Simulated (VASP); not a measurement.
# The cost of calculations on Al3Si10P3

The system is an interface cell of composition Al3Si10P3. A run at the HSE06 level (16 atoms, 4×3×1 k mesh) finished in 14 min in VASP, with 1 MPI rank on an Intel Xeon.

Cell: 16 atoms, edges of 3.868, 5.470 and 15.409 Å, angles of 90°. Single points with forces and stress, computed with VASP 6.6.1. Settings: no spin polarisation. Each run used 1 MPI rank on an Intel Xeon.
- PBEsol (plane waves to 400 eV with PAW (Al, P, Si); 6×4×2 mesh): 3.2 min; gap 0.60 eV, largest force 0.012 eV/Å
- r²SCAN (plane waves to 440 eV with PAW (Al, P, Si); 4×3×1 mesh; also fields on a grid): 3.1 min; gap 0.94 eV, largest force 0.041 eV/Å
- HSE06 (plane waves to 400 eV with PAW (Al, P, Si); 4×3×1 mesh; PRECFOCK = Fast): 14 min; gap 1.31 eV, largest force 0.058 eV/Å

No ratio to PBEsol is drawn for r²SCAN or HSE06, since the runs differ in settings. The times of r²SCAN and HSE06 include a first step with PBE, which took 58 s and 53 s.

Each step of the HSE06 run was launched with `mpirun -np 1 vasp_std > vasp.out`.

Times are wall-clock times, each measured once on a shared host, where other jobs can slow it. Gaps lie between the cell's highest filled and lowest empty level on the k mesh. Results belong to these settings; their convergence is not shown here.
